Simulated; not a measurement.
# Timings for Sr2Pd2In: PBE and r²SCAN

The system is a crystal of composition Sr2Pd2In. A run at the r²SCAN level (5 atoms, 8×8×8 k mesh) took 32 s, on 1 thread of an Intel Xeon 6975P-C (Granite Rapids). Every run below took under five minutes.

Cell: 5 atoms, space group Cmmm, edges of 7.608, 7.608 and 4.249 Å, angles of 90°, 90° and 146.2°, 27.39 Å³ per atom. Single points with forces and stress, run with an electronic-structure code. Settings: an 8×8×8 k mesh; no spin polarisation. Hardware for each run: 1 thread of an Intel Xeon 6975P-C (Granite Rapids).

| Method | Basis | Gap (eV) | Pressure (GPa) | Wall time | Notes |
| --- | --- | --- | --- | --- | --- |
| PBE | PAW, 420 eV | none | 0.0 | 71 s | also bands on a path, DOS, Bader charges and populations |
| r²SCAN | PAW, 500 eV | none | −1.3 | 32 s |  |

No ratio is drawn from the two times, since the runs differ in settings.

The r²SCAN run was launched with `dft run input.yaml --threads 1 --pin off --max-ram 2560MiB --backend cpu --events-out ev --progress --plain --runs-dir out`.

Times are wall-clock times, each measured once on a host shared with other jobs, which makes it rough. The times of the program are those of a development build of December 2026. Results belong to these settings; their convergence is not shown here.
